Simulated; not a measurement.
# What PBE and r²SCAN cost for Co16NH3

The system is a slab of composition Co16NH3. A run at the r²SCAN level (20 atoms, 6×6×1 k mesh) finished in 31 s, on one NVIDIA H100 GPU and 2 threads of an AMD EPYC 7R13 (Zen 3). Every run below took under five minutes.

Cell: 20 atoms, edges of 5.020, 5.020 and 22.607 Å, angles of 90°, 90° and 60°. Single points with forces, run with an electronic-structure code. Settings: a 6×6×1 k mesh; spin-polarised.
- PBE (plane waves to 420 eV with PAW): 82 s on 4 threads of an Intel Xeon 6975P-C (Granite Rapids); no gap, largest force 0.746 eV/Å, net moment 27.36 μB
- revPBE-D3(BJ) (plane waves to 420 eV with PAW): 2.3 min on 4 threads of an Intel Xeon 6975P-C (Granite Rapids); no gap, largest force 0.638 eV/Å, net moment 27.50 μB
- r²SCAN (plane waves to 500 eV with PAW): 31 s on one NVIDIA H100 GPU and 2 threads of an AMD EPYC 7R13 (Zen 3); no gap, largest force 0.906 eV/Å, net moment 29.09 μB

No ratio to PBE is drawn for r²SCAN, since the runs differ in hardware and settings. The forces show that the atoms are well away from equilibrium.

Times are wall-clock times, each measured once on a shared host, where other jobs can slow it. Other jobs may have used the GPU too. The program was a development build of December 2026, and later builds may differ in speed. Results belong to these settings; their convergence is not shown here.
